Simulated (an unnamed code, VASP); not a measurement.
# Ga8N8: results and run times by method

The system is a slab of composition Ga8N8. A run at the HSE06 level (16 atoms, 3×4×1 k mesh) finished in 1.8 min in the unnamed code, on 7 threads of an Arm Neoverse V2.

Starting cell: 16 atoms, edges of 5.181, 5.515 and 18.776 Å, angles of 90°. Relaxation of the atoms, computed with the unnamed code. Further output: fields on a grid. Settings: plane waves to 500 eV with PAW (an earlier set); a 6×6×1 k mesh; no spin polarisation. r²SCAN took 3.7 min on 4 threads of an Intel Xeon Platinum 8488C (Sapphire Rapids). Result: gap 2.15 eV.

Another structure of this composition: 16 atoms, edges of 5.186, 3.183 and 22.188 Å, angles of 90°. Single point with forces, populations and analysis of states, run with the unnamed code. Settings: plane waves to 420 eV with PAW; a 3×4×1 k mesh; no spin polarisation. HSE06 took 1.8 min on 7 threads of an Arm Neoverse V2. Result: gap 2.81 eV, largest force 0.160 eV/Å.

Another structure of this composition, at the start: 16 atoms, edges of 3.189, 5.185 and 23.206 Å, angles of 90°. Relaxation of the atoms, run with VASP 6.6.1. Settings: plane waves to 420 eV with PAW (Ga_d, N); a 6×4×1 k mesh; no spin polarisation; PBE. Result: gap 1.48 eV.

The r²SCAN run was launched with `dft run input.yaml --threads 4 --pin off --max-ram 12288MiB --backend cpu --events-out ev --progress --plain --runs-dir out`.

Times are wall-clock times, each measured once on a host shared with other jobs, which makes it rough. The unnamed code was a development build of December 2026, and later builds may differ in speed. Gaps lie between the cell's highest filled and lowest empty level on the k mesh. The results hold for the settings shown, and need not be converged.
